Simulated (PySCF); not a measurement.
C11H13 at 2 levels of theory: results, times and hardware

C11H13 (SMILES Cc1ccccc[c+]1C1CC1) has 24 atoms, and is taken here with a charge of +1 and with spin multiplicity 1. An NMR calculation at the PBE0/pcSseg-1 level (252 basis functions) needed 2.2 min in PySCF, on 1 thread of an AMD EPYC. Every run below took under five minutes.

Neighbour distances: C–C 1.39 to 1.53 Å, C–H 1.09 to 1.10 Å. NMR calculation, computed with PySCF 2.14.0 (with in-house routines). Settings: pcSseg-1 (252 functions); density fitting; continuum solvent, chloroform. PBE0 took 2.2 min on 1 thread of an AMD EPYC. Result: mean C shielding 72.3 ppm, mean H shielding 26.40 ppm, HOMO–LUMO gap 4.99 eV.

Neighbour distances: C–C 1.39 to 1.53 Å, C–H 1.09 to 1.10 Å. Single point, run with PySCF 2.14.0 (with in-house routines). Settings: ma-def2-SVP (263 functions); density fitting. ωB97X-D3(BJ) took 16 s on 1 thread of an AMD EPYC 9R45 (Zen 5). Result: energy −426.62301 hartree, HOMO–LUMO gap 8.91 eV.

Times are wall-clock times, each measured once on a shared host, where other jobs can slow it. The results hold for the settings shown, and need not be converged.
